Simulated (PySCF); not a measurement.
# The cost of calculations on C5H7F

C5H7F (SMILES CCC#CCF) has 13 atoms, and is taken here as neutral and with spin multiplicity 1. A TDDFT calculation at the PBE0/def2-SVPD level (179 basis functions) took 16 s in PySCF, on 1 thread of an Intel Xeon Platinum 8488C (Sapphire Rapids). Every run below took under a minute.

Neighbour distances: C–F 1.38 Å, C–C 1.20 to 1.53 Å, C–H 1.09 to 1.10 Å. TDDFT calculations with polarisability, computed with PySCF 2.14.0 (with in-house routines). Settings: def2-SVPD (179 functions); density fitting. Each run used 1 thread of an Intel Xeon Platinum 8488C (Sapphire Rapids).
- BHandHLYP (1 singlet and 2 triplets; Tamm–Dancoff): 13 s; lowest singlet excitation 6.14 eV, HOMO–LUMO gap 9.73 eV
- PBE0 (6 singlets and 2 triplets): 16 s; lowest singlet excitation 6.01 eV, HOMO–LUMO gap 7.86 eV

No ratio is drawn from the two times, since the runs differ in settings.

Times are wall-clock times, each measured once on a shared host, where other jobs can slow it. The results hold for the settings shown, and need not be converged.
